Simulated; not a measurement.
# How long does MP2 take for SnGe6?

SnGe6 has 7 atoms, and is taken here as neutral and with spin multiplicity 1. A run at the MP2/def2-SVP level (218 basis functions) took 19 s, on 4 threads of an Arm Neoverse V1, building on an earlier run. Every run below took under a minute.

Neighbour distances: Sn–Ge 2.95 Å, Ge–Ge 2.44 Å. Single points, run with an electronic-structure code. Settings: no search from other starts; core potential; started from an earlier run. Each one ran with 4 threads of an Arm Neoverse V1.
- PBE-D4 (def2-TZVP, 338 functions; also forces): 13 s; energy −12674.68531 hartree, HOMO–LUMO gap 2.34 eV, dipole 0.58 D
- r²SCAN-D4 (def2-TZVP, 338 functions): 25 s; energy −12676.54341 hartree, HOMO–LUMO gap 2.52 eV
- LC-ωPBE (def2-TZVP, 338 functions): 21 s; energy −12674.75899 hartree, HOMO–LUMO gap 7.08 eV
- PBE0-D4 (def2-TZVP, 338 functions): 38 s; energy −12674.97189 hartree, HOMO–LUMO gap 3.59 eV
- MP2 (def2-SVP, 218 functions; 58 frozen orbitals): 19 s; energy −12665.51960 hartree, correlation energy −1.48182 hartree

No ratio to PBE-D4/def2-TZVP is drawn for the higher levels, since the runs differ in settings.

The MP2/def2-SVP run was launched with `dft run in.yaml --threads 4 --pin off --events-out ev --progress --plain --max-ram 4787MiB`.

Each time is the wall time of a single run on a shared host, where other jobs can slow it. The times of the program are those of a development build of December 2026. Results belong to these settings; their convergence is not shown here.
